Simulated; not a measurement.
GeP2H: results and run times by method

GeP2H has 4 atoms, and is taken here as neutral and with spin multiplicity 2. A run at the FIC-NEVPT4(SD)(7,6)/STO-3G level (37 basis functions) needed 4.8 s, on 1 thread of an Arm Neoverse V2. Every run below took under five minutes.

Neighbour distances: Ge–P 2.25 Å, P–P 2.07 Å, P–H 1.42 Å. Single points, run with an electronic-structure code. Each run used 1 thread of an Arm Neoverse V2.

Method               Basis                   Energy (hartree)  Correlation energy (hartree)  Wall time  Notes
LDA                  cc-pVDZ (68 functions)  −2754.51131       –                             12 s       unrestricted
PBE                  cc-pVDZ (68 functions)  −2759.57578       –                             27 s       unrestricted
B97M-V               cc-pVDZ (68 functions)  −2759.63025       –                             1.7 min    unrestricted
r²SCAN               cc-pVDZ (68 functions)  −2760.13955       –                             68 s       unrestricted
HF                   cc-pVDZ (68 functions)  −2757.34562       –                             16 s       unrestricted
B3LYP                cc-pVDZ (68 functions)  −2760.27953       –                             31 s       unrestricted
PBE0                 cc-pVDZ (68 functions)  −2759.68105       –                             23 s       unrestricted
ωB97M-V              cc-pVDZ (68 functions)  −2760.03615       –                             2.4 min    unrestricted
B2PLYP               cc-pVDZ (68 functions)  −2759.51345       –                             32 s       24 frozen orbitals; unrestricted
MP2                  cc-pVDZ (68 functions)  −2757.61692       −0.27130                      24 s       19 frozen orbitals; unrestricted; also forces
RPA@PBE              cc-pVDZ (68 functions)  −2757.79265       −0.50951                      29 s       24 frozen orbitals; unrestricted
FIC-NEVPT4(SD)(7,6)  STO-3G (37 functions)   −2726.13834       –                             4.8 s      frozen core; restricted open-shell

No ratio to PBE/cc-pVDZ is drawn for the higher levels, because of different settings or searches for a lower state. ⟨S²⟩ of the unrestricted determinant reaches 1.82, against 0.75 for a pure spin state.

The FIC-NEVPT4(SD)(7,6)/STO-3G run was launched with:
    dft run in.yaml --threads 1 --pin off --events-out ev --progress --plain --max-ram 2393MiB

Times are wall-clock times, each measured once on a host shared with other jobs, which makes it rough. The program was a development build of December 2026, and later builds may differ in speed. Unless noted, its times include a search for a lower state from other starts. Results belong to these settings; their convergence is not shown here.
